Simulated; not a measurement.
# Cd8In15S32 at 2 levels of theory: results, times and hardware

The system is a supercell of composition Cd8In15S32 with a charge of −3 per cell. A run at the HSE06 level (55 atoms, 1×1×1 shifted k mesh) finished in 18 s, on one NVIDIA GB200 GPU and 8 threads of an Arm Neoverse V2. Every run below took under a minute.

Cell: 55 atoms, edges of 10.849 Å, angles of 90°, 23.22 Å³ per atom. Single point with forces, populations and analysis of states, run with an electronic-structure code. Settings: plane waves to 420 eV with PAW; a 1×1×1 shifted k mesh; no spin polarisation; symmetry off. HSE06 took 18 s on one NVIDIA GB200 GPU and 8 threads of an Arm Neoverse V2. Result: gap 3.11 eV, largest force 0.164 eV/Å.

Starting cell: 55 atoms, edges of 10.849 Å, angles of 90°, 23.22 Å³ per atom. Its atoms' positions may differ from those above. Relaxation of the atoms, run with an electronic-structure code. Further output: populations. Settings: plane waves to 420 eV with PAW; a 1×1×1 shifted k mesh; no spin polarisation; symmetry off. PBEsol took 3.8 s on one NVIDIA GB200 GPU and 8 threads of an Arm Neoverse V2. Result: gap 2.04 eV.

The HSE06 run was launched with `dft run in.yaml --threads 8 --pin off --max-ram 118750MiB --runs-dir r --events-out ev --progress --plain --backend cuda --devices 0, --max-vram 170GiB`.

Each time is the wall time of a single run on a host shared with other jobs, which makes it rough. Other jobs may have used the GPU too. The times of the program are those of a development build of December 2026. Gaps lie between the cell's highest filled and lowest empty level on the k mesh. Results belong to these settings; their convergence is not shown here.
